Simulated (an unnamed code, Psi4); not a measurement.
# SiH5 at 2 levels of theory: results, times and hardware

SiH5 has 6 atoms, and is taken here with a charge of −2 and with spin multiplicity 2. A run at the BHandH/cc-pV(T+d)Z level (109 basis functions) finished in 14 s in Psi4, on 1 thread of an AMD EPYC 7R43 (Zen 3).

Neighbour distances: Si–H 1.53 to 1.62 Å. Single point with forces, computed with the unnamed code. Settings: def2-mTZVPP (52 functions); restricted open-shell; no search from other starts. ωB97 on 4 threads of an Arm Neoverse V2. Result: energy −292.06186 hartree.

Another geometry was used too. Neighbour distances: Si–H 1.49 to 1.64 Å. Single point, run with Psi4 1.11. Settings: cc-pV(T+d)Z (109 functions); unrestricted; sfX2C. BHandH took 14 s on 1 thread of an AMD EPYC 7R43 (Zen 3). Result: energy −291.73241 hartree.

The highest filled level lies above zero in at least one run, where the extra charge is then held only by the finite basis.

The BHandH/cc-pV(T+d)Z run was launched with `psi4 -n 1 calc.dat calc.out`.

Times are wall-clock times, each measured once on a host shared with other jobs, which makes it rough. The unnamed code was a development build of December 2026. Results belong to these settings; their convergence is not shown here.
